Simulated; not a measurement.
# How long does CCSD(T) take for SiH3SeF?

SiH3SeF (SMILES F[SiH2][SeH]) has 6 atoms, and is taken here as neutral and with spin multiplicity 1. A run at the CCSD(T)/def2-TZVPP level (163 basis functions) took 1.9 min, on 8 threads of an Arm Neoverse N1. Every run below took under five minutes.

Neighbour distances: Si–Se 2.05 Å, Si–F 1.66 Å, Se–H 1.27 Å, Si–H 1.38 to 1.58 Å. The geometry need not be a minimum. Single points with forces, computed with an electronic-structure code. Settings: def2-TZVPP (163 functions). Each one ran with 8 threads of an Arm Neoverse N1.

| Method | Energy (hartree) | Correlation energy (hartree) | HOMO–LUMO gap (eV) | Dipole (D) | Wall time | Notes |
| --- | --- | --- | --- | --- | --- | --- |
| PBE-D4 | −2792.17204 | – | – | 2.43 | 1.0 s |  |
| revPBE-D4 | −2792.49342 | – | – | 2.41 | 1.0 s |  |
| r²SCAN-D4 | −2792.70484 | – | – | 2.52 | 2.3 s |  |
| PBE0-D4 | −2792.28182 | – | 7.18 | 2.57 | 1.6 s |  |
| ωB97M-V | −2792.59698 | – | – | 2.56 | 4.7 s |  |
| ωB97X-V | −2792.48191 | – | – | 2.59 | 4.0 s |  |
| CCSD(T) | −2790.75339 | −0.69633 | – | – | 1.9 min | 15 frozen orbitals |

With matching settings and hardware, r²SCAN-D4 took about 2.3 times as long as PBE-D4, ωB97M-V about 4.7 times and CCSD(T) about 120 times.

The CCSD(T) run was launched with `dft run in.yaml --threads 8 --pin off --events-out ev --progress --plain --max-ram 10444MiB`.

Each time is the wall time of a single run on a host shared with other jobs, which makes it rough. The program was a development build of December 2026, and later builds may differ in speed. Unless noted, its times include a search for a lower state from other starts. The results hold for the settings shown, and need not be converged.
